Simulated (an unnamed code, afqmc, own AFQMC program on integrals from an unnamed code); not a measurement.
# Timings for GaSiH2: PBE, CCSDT(Q) and more

GaSiH2 has 4 atoms, and is taken here as neutral and with spin multiplicity 4, which need not be its ground state. A run at the CCSDT(Q)/cc-pVTZ level (105 basis functions) needed 18 s in the unnamed code, on one NVIDIA H100 GPU and 2 threads of an AMD EPYC 7R13 (Zen 3).

Neighbour distances: Ga–Si 2.40 Å, Ga–H 1.58 Å. Single points, run with the unnamed code. Settings: cc-pVTZ (105 functions); unrestricted.

| Method | Energy (hartree) | Correlation energy (hartree) | Dipole (D) | Wall time | Hardware | Notes |
| --- | --- | --- | --- | --- | --- | --- |
| LDA | −2211.25203 | – | – | 6.0 s | 1 × NVIDIA H100 + 2 threads, AMD EPYC 7R13 (Zen 3) |  |
| PBE | −2215.02131 | – | – | 9.0 s | 1 × NVIDIA H100 + 2 threads, AMD EPYC 7R13 (Zen 3) |  |
| r²SCAN | −2215.42907 | – | 0.12 | 11 s | 1 × NVIDIA H100 + 2 threads, AMD EPYC 7R13 (Zen 3) | also forces |
| HF | −2213.30278 | – | – | 2.0 s | 1 thread, AMD EPYC 7R13 (Zen 3) |  |
| B3LYP | −2215.53453 | – | – | 3.8 s | 1 × NVIDIA H100 + 2 threads, AMD EPYC 7R13 (Zen 3) |  |
| PBE0 | −2215.09031 | – | 0.20 | 7.5 s | 1 × NVIDIA H100 + 2 threads, AMD EPYC 7R13 (Zen 3) | also forces |
| ωB97M-V | −2215.32757 | – | 0.11 | 10 s | 1 × NVIDIA H100 + 2 threads, AMD EPYC 7R13 (Zen 3) | also forces |
| B2PLYP | −2214.92423 | – | – | 5.0 s | 1 × NVIDIA H100 + 2 threads, AMD EPYC 7R13 (Zen 3) | 19 frozen orbitals |
| RPA@PBE | −2213.58677 | −0.32387 | – | 6.5 s | 1 × NVIDIA H100 + 2 threads, AMD EPYC 7R13 (Zen 3) | 19 frozen orbitals |
| CCSD(T) | −2213.48271 | −0.17989 | – | 15 s | 1 × NVIDIA H100 + 2 threads, AMD EPYC 7R13 (Zen 3) | 19 frozen orbitals; also forces |
| CCSDT(Q) | −2213.48455 | −0.18174 | – | 18 s | 1 × NVIDIA H100 + 2 threads, AMD EPYC 7R13 (Zen 3) | 19 frozen orbitals |

No ratio to PBE is drawn for the higher levels, because of different settings or searches for a lower state. CCSDT(Q) lies 1.84 millihartree below CCSD(T). A busy host probably lengthened several of these runs.

Another geometry was used too. Neighbour distances: Ga–Si 2.40 Å, Ga–H 1.56 Å. Single point, computed with afqmc (an in-house AFQMC program). Settings: cc-pVDZ (55 functions); unrestricted; 9 correlated electrons; integrals made beforehand. AFQMC/HF (phaseless, with the HF trial state; statistical error 1.40 millihartree) result: energy −2213.37906 hartree.

The CCSDT(Q)/cc-pVTZ run was launched with `dft run in.yaml --threads 2 --pin off --events-out ev --progress --plain --max-ram 24576MiB --backend cuda --devices 0, --max-vram 18GiB`.

Each time is the wall time of a single run on a host shared with other jobs, which makes it rough. Other jobs may have used the GPU too. The times of the unnamed code are those of a development build of December 2026. Unless noted, its times include a search for a lower state from other starts. The results hold for the settings shown, and need not be converged.
